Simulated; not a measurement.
# Timings for C2H6FGeN: PBE, CCSD(T) and more

C2H6FGeN (SMILES N[C]1(F)[CH2][GeH2]1) has 11 atoms, and is taken here as neutral and with spin multiplicity 1. A run at the CCSD(T)/def2-TZVPP level (256 basis functions) took 3.9 min, on 4 threads of an Arm Neoverse V2. Every run below took under five minutes.

Neighbour distances include: Ge–C 1.96 Å, C–F 1.39 Å, C–N 1.39 Å, C–C 1.51 Å. Single points, run with an electronic-structure code. Hardware for each run: 4 threads of an Arm Neoverse V2.

| Method | Basis | Energy (hartree) | Correlation energy (hartree) | HOMO–LUMO gap (eV) | Dipole (D) | Wall time | Notes |
| --- | --- | --- | --- | --- | --- | --- | --- |
| PBE-D4 | def2-TZVPP (256 functions) | −2310.89295 | – | 4.82 | 1.03 | 2.4 s | also forces |
| r²SCAN-D4 | def2-TZVPP (256 functions) | −2311.33937 | – | 5.27 | 1.06 | 4.8 s | also forces |
| B3LYP-D4 | def2-TZVPP (256 functions) | −2311.52581 | – | 6.29 | 1.07 | 4.5 s | also forces |
| PBE0-D4 | def2-TZVPP (256 functions) | −2310.95642 | – | 6.73 | – | 3.0 s |  |
| ωB97X-V | def2-TZVPP (256 functions) | −2311.20091 | – | 10.92 | – | 7.5 s |  |
| B2PLYP | def2-TZVPP (256 functions) | −2310.92329 | – | – | – | 5.5 s | 13 frozen orbitals |
| MP2 | def2-QZVPP (497 functions) | −2309.94791 | −1.38444 | – | – | 25 s | 13 frozen orbitals |
| CCSD(T) | def2-TZVPP (256 functions) | −2309.63759 | −1.12658 | – | – | 3.9 min | 13 frozen orbitals |

With matching settings and hardware, r²SCAN-D4/def2-TZVPP took about 2.0 times as long as PBE-D4/def2-TZVPP, and B3LYP-D4/def2-TZVPP about 1.9 times. No ratio to PBE-D4/def2-TZVPP is drawn for the other higher levels, since the runs differ in settings.

The CCSD(T)/def2-TZVPP run was launched with `dft run in.yaml --threads 4 --pin off --events-out ev --progress --plain --max-ram 10444MiB`.

Times are wall-clock times, each measured once on a host shared with other jobs, which makes it rough. The program was a development build of December 2026, and later builds may differ in speed. Unless noted, its times include a search for a lower state from other starts. The results hold for the settings shown, and need not be converged.
